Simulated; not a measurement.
# How long does CCSD(T) take for Al4O6?

Al4O6 has 10 atoms, and is taken here as neutral and with spin multiplicity 1. A run at the CCSD(T)/def2-SVP level (156 basis functions) finished in 35 s, on 4 threads of an Arm Neoverse V2, building on an earlier run. Every run below took under a minute.

Neighbour distances: Al–Al 2.68 Å, Al–O 1.74 Å. Single points, computed with an electronic-structure code. Settings: no search from other starts; started from an earlier run. Each run used 4 threads of an Arm Neoverse V2.

| Method | Basis | Energy (hartree) | Correlation energy (hartree) | HOMO–LUMO gap (eV) | Wall time | Notes |
| --- | --- | --- | --- | --- | --- | --- |
| PBE-D4 | def2-TZVP (334 functions) | −1420.85186 | – | 2.65 | 6.5 s | also forces |
| B97M-V | def2-TZVP (334 functions) | −1421.46929 | – | 3.13 | 20 s |  |
| r²SCAN-D4 | def2-TZVP (334 functions) | −1421.54999 | – | 3.43 | 12 s |  |
| HF | def2-TZVP (334 functions) | −1417.61283 | – | 12.06 | 7.0 s |  |
| HSE06-D4 | def2-TZVP (334 functions) | −1420.87342 | – | 4.32 | 10 s |  |
| PBE0-D4 | def2-TZVP (334 functions) | −1420.91676 | – | 5.10 | 11 s |  |
| ωB97M-V | def2-TZVP (334 functions) | −1421.70648 | – | 9.09 | 24 s |  |
| MP2 | def2-TZVP (334 functions) | −1419.29452 | −1.68168 | – | 11 s | 26 frozen orbitals |
| RPA@PBE | def2-TZVP (334 functions) | −1419.97459 | −2.50645 | – | 15 s | 26 frozen orbitals |
| CCSD(T) | def2-SVP (156 functions) | −1418.05559 | −1.36581 | – | 35 s | 26 frozen orbitals |

No ratio to PBE-D4/def2-TZVP is drawn for the higher levels, since the runs differ in settings.

The CCSD(T)/def2-SVP run was launched with `dft run in.yaml --threads 4 --pin off --events-out ev --progress --plain --max-ram 8704MiB`.

Times are wall-clock times, each measured once on a host shared with other jobs, which makes it rough. The times of the program are those of a development build of December 2026. Results belong to these settings; their convergence is not shown here.
